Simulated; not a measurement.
# How long does CCSD(T) take for BSiH4O?

BSiH4O (SMILES B[SiH+]O) has 7 atoms, and is taken here with a charge of +1 and with spin multiplicity 1. A run at the CCSD(T)/def2-TZVPP level (160 basis functions) took 14 s, on 2 threads of an Arm Neoverse V2. Every run below took under a minute.

Neighbour distances include: Si–O 1.58 Å, B–Si 2.01 Å, Si–H 1.48 Å, O–H 0.97 Å. Single points, run with an electronic-structure code. Settings: def2-TZVPP (160 functions). Each run used 2 threads of an Arm Neoverse V2.

| Method | Energy (hartree) | Correlation energy (hartree) | HOMO–LUMO gap (eV) | Wall time | Notes |
| --- | --- | --- | --- | --- | --- |
| PBE-D4 | −391.44119 | – | – | 1.1 s |  |
| r²SCAN-D4 | −391.63348 | – | – | 2.4 s |  |
| B3LYP-D4 | −391.75572 | – | – | 1.5 s |  |
| PBE0-D4 | −391.47757 | – | 6.56 | 1.4 s |  |
| ωB97M-V | −391.65650 | – | – | 4.6 s |  |
| CCSD(T) | −391.07367 | −0.47505 | – | 14 s | 7 frozen orbitals |

With matching settings and hardware, r²SCAN-D4 took about 2.1 times as long as PBE-D4, ωB97M-V about 4.0 times and CCSD(T) about 12 times.

The CCSD(T) run was launched with `dft run in.yaml --threads 2 --pin off --events-out ev --progress --plain --max-ram 4352MiB`.

Times are wall-clock times, each measured once on a shared host, where other jobs can slow it. The times of the program are those of a development build of December 2026. Unless noted, its times include a search for a lower state from other starts. The results hold for the settings shown, and need not be converged.
